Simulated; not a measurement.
# How long does PBE0 take for Pt2H4?

Pt2H4 has 6 atoms, and is taken here with a charge of +1 and with spin multiplicity 2. A run at the PBE0-D4/def2-TZVP level (104 basis functions) needed 3.8 s, on 4 threads of an Arm Neoverse V2.

Neighbour distances: Pt–Pt 2.59 Å, Pt–H 1.52 to 1.54 Å. Single points, computed with an electronic-structure code. Settings: def2-TZVP (104 functions); unrestricted; core potential. Each one ran with 4 threads of an Arm Neoverse V2.

| Method | Energy (hartree) | Wall time | Notes |
| --- | --- | --- | --- |
| PBE-D4 | −240.86100 | 1.6 s | no search from other starts; started from an earlier run |
| r²SCAN-D4 | −240.87492 | 2.8 s | no search from other starts; started from an earlier run |
| PBE0-D4 | −240.73554 | 3.8 s |  |

No ratio to PBE-D4 is drawn for r²SCAN-D4 or PBE0-D4, because of different settings or a start from an earlier run.

The PBE0-D4 run was launched with `dft run in.yaml --threads 4 --pin off --events-out ev --progress --plain --max-ram 3916MiB`.

Each time is the wall time of a single run on a shared host, where other jobs can slow it. The times of the program are those of a development build of December 2026. Unless noted, its times include a search for a lower state from other starts. Results belong to these settings; their convergence is not shown here.
